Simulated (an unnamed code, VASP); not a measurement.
The cost of calculations on Sc3AlN4

The system is a crystal of composition Sc3AlN4. A run at the HSE06 level (8 atoms, 6×6×2 k mesh) needed 58 s in the unnamed code, on 4 threads of an Intel Xeon Platinum 8488C (Sapphire Rapids).

Cell: 8 atoms, space group P-6m2, edges of 3.638, 3.638 and 8.769 Å, angles of 90°, 90° and 120°, 12.56 Å³ per atom. Single points with forces, stress and bands on a path, run with the unnamed code. Settings: no spin polarisation. Each run used 4 threads of an Intel Xeon Platinum 8488C (Sapphire Rapids).

Method  Basis        k mesh   Gap (eV)  Pressure (GPa)  Largest force (eV/Å)  Wall time  Notes
PBE     PAW, 420 eV  12×12×4  1.00      2.2             0.080                 5.6 s      also fields on a grid
r²SCAN  PAW, 500 eV  12×12×4  1.38      0.0             0.004                 7.0 s
HSE06   PAW, 420 eV  6×6×2    2.14      −1.0            0.096                 58 s
PBE0    PAW, 420 eV  6×6×2    2.84      −1.0            0.100                 59 s

No ratio to PBE is drawn for r²SCAN, HSE06 or PBE0, since the runs differ in settings.

Starting cell: 8 atoms, space group P-6m2, edges of 3.652, 3.652 and 8.812 Å, angles of 90°, 90° and 120°, 12.72 Å³ per atom. Relaxation of cell and atoms, computed with VASP 6.6.1. Settings: plane waves to 660 eV with PAW (Al, N, Sc_sv); a 12×12×4 k mesh; no spin polarisation; r²SCAN. Result: relaxed volume 12.65 Å³/atom, gap 1.37 eV.

The HSE06 run was launched with:
    dft run input.yaml --threads 4 --pin off --max-ram 6451MiB --backend cpu --events-out ev --progress --plain --runs-dir out

Each time is the wall time of a single run on a shared host, where other jobs can slow it. The unnamed code was a development build of December 2026, and later builds may differ in speed. Gaps are read on the k mesh, which can miss the band edges. Results belong to these settings; their convergence is not shown here.
